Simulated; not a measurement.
# Ge7Si: results and run times by method

The system is a crystal of composition Ge7Si. A run at the r²SCAN level (8 atoms, 10×10×4 k mesh) took 99 s, on 1 thread of an Intel Xeon Platinum 8259CL (Cascade Lake). Every run below took under five minutes.

Cell: 8 atoms, space group P-4m2, edges of 4.045, 4.045 and 11.436 Å, angles of 90°, 23.39 Å³ per atom. Single points with forces and stress, computed with an electronic-structure code. Settings: no spin polarisation. Each run used 1 thread of an Intel Xeon Platinum 8259CL (Cascade Lake).

| Method | Basis | k mesh | Gap (eV) | Pressure (GPa) | Largest force (eV/Å) | Wall time |
| --- | --- | --- | --- | --- | --- | --- |
| PBE | PAW, 420 eV | 6×6×2 | none | 0.1 | 0.003 | 18 s |
| r²SCAN | PAW, 500 eV | 10×10×4 | 0.35 | −2.8 | 0.064 | 99 s |

No ratio is drawn from the two times, since the runs differ in settings.

The r²SCAN run was launched with `dft run input.yaml --threads 1 --pin off --max-ram 2560MiB --backend cpu --events-out ev --progress --plain --runs-dir out`.

Each time is the wall time of a single run on a host shared with other jobs, which makes it rough. The times of the program are those of a development build of December 2026. Gaps are read on the k mesh, which can miss the band edges. The results hold for the settings shown, and need not be converged.
